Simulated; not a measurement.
The cost of calculations on C10H10O3Ru

C10H10O3Ru has 24 atoms, and is taken here with a charge of −1 and with spin multiplicity 2. A run at the B2PLYP/def2-TZVP level (503 basis functions) needed 12 s, on one NVIDIA H100 GPU and 2 threads of an AMD EPYC 7R13 (Zen 3), building on an earlier run.

Neighbour distances: Ru–C 1.85 to 2.34 Å, C–O 1.17 to 1.22 Å, C–C 1.43 to 1.52 Å, C–H 1.10 to 1.11 Å. Single points, run with an electronic-structure code. Settings: def2-TZVP (503 functions); unrestricted; no search from other starts; density fitting; core potential. Each one ran with one NVIDIA H100 GPU and 2 threads of an AMD EPYC 7R13 (Zen 3).

Method     Energy (hartree)  Wall time  Notes
PBE-D4     −707.35521        9.0 s      started from an earlier run
r²SCAN-D4  −707.73724        9.5 s      started from an earlier run
HF         −703.39648        5.5 s      started from an earlier run
B3LYP-D4   −708.06857        9.0 s      started from an earlier run
PBE0-D4    −707.30079        7.0 s
B2PLYP     −707.39528        12 s       13 frozen orbitals; started from an earlier run

No ratio to PBE-D4 is drawn for the higher levels, because of different settings or a start from an earlier run. The highest filled level lies above zero in at least one run, where the extra charge is then held only by the finite basis.

The B2PLYP run was launched with:
    dft run in.yaml --threads 2 --pin off --events-out ev --progress --plain --max-ram 22528MiB --backend cuda --devices 0, --max-vram 18GiB

Times are wall-clock times, each measured once on a shared host, where other jobs can slow it. Other jobs may have used the GPU too. The times of the program are those of a development build of December 2026. Results belong to these settings; their convergence is not shown here.
